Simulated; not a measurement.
# C2H8AlClO at 3 levels of theory: results, times and hardware

C2H8AlClO (SMILES C[CH2][AlH-]([OH2+])[Cl]) has 13 atoms, and is taken here as neutral and with spin multiplicity 1. A run at the CCSD(T)/def2-SVP level (118 basis functions) took 14 s, on 2 threads of an Arm Neoverse V1. Every run below took under a minute.

Neighbour distances include: Al–Cl 2.18 Å, Al–O 2.02 Å, Al–C 1.96 Å, C–C 1.53 Å. Single points, computed with an electronic-structure code. Each one ran with 2 threads of an Arm Neoverse V1.

| Method | Basis | Energy (hartree) | Correlation energy (hartree) | Wall time | Notes |
| --- | --- | --- | --- | --- | --- |
| MP2 | def2-TZVPP (289 functions) | −857.74928 | −0.88898 | 9.0 s | 13 frozen orbitals |
| CCSD(T) | def2-SVP (118 functions) | −857.20909 | −0.77018 | 14 s | 13 frozen orbitals |

No ratio is drawn from the two times, since the runs differ in settings.

Another geometry was used too. Neighbour distances include: Al–Cl 2.05 Å, Al–O 1.96 Å, Al–C 2.01 Å, C–C 1.54 Å. Single point, run with an electronic-structure code. Settings: def2-SVP (118 functions); no search from other starts. r²SCAN-D4 took 2.8 s on 2 threads of an Arm Neoverse V1. Result: energy −858.48682 hartree, HOMO–LUMO gap 5.48 eV.

The CCSD(T)/def2-SVP run was launched with `dft run input.yaml --threads 2 --pin off --max-ram 5220MiB --events-out events.jsonl --progress --plain --runs-dir runs`.

Times are wall-clock times, each measured once on a shared host, where other jobs can slow it. The times of the program are those of a development build of December 2026. Unless noted, its times include a search for a lower state from other starts. Results belong to these settings; their convergence is not shown here.
